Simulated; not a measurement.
C4H13NSi at 2 levels of theory: results, times and hardware

C4H13NSi has 19 atoms, and is taken here with a charge of +1 and with spin multiplicity 2. A run at the PBE-QIDH/cc-pVTZ-DK level (366 basis functions) finished in 91 s, on 4 threads of an Arm Neoverse V2.

Neighbour distances include: Si–N 1.78 Å, C–N 1.39 to 1.41 Å, C–C 1.52 to 1.53 Å, Si–H 1.47 to 1.54 Å. The geometry need not be a minimum. Single point, computed with an electronic-structure code. Settings: cc-pVTZ-DK (366 functions); unrestricted. revPBE0-D3(BJ) took 62 s on 4 threads of an Arm Neoverse V2. Result: energy −504.85610 hartree.

Another geometry was used too. Neighbour distances include: Si–N 1.58 Å, C–N 1.33 to 1.34 Å, C–C 1.40 Å, Si–H 1.37 to 1.38 Å. The geometry need not be a minimum. Single point with forces, computed with an electronic-structure code. Settings: cc-pVTZ-DK (366 functions); unrestricted. PBE-QIDH (10 frozen orbitals) took 91 s on 4 threads of an Arm Neoverse V2. Result: energy −504.34616 hartree.

The PBE-QIDH run was launched with:
    dft run in.yaml --threads 4 --pin off --events-out ev --progress --plain --max-ram 11315MiB

Each time is the wall time of a single run on a host shared with other jobs, which makes it rough. The times of the program are those of a development build of December 2026. Unless noted, its times include a search for a lower state from other starts. Results belong to these settings; their convergence is not shown here.
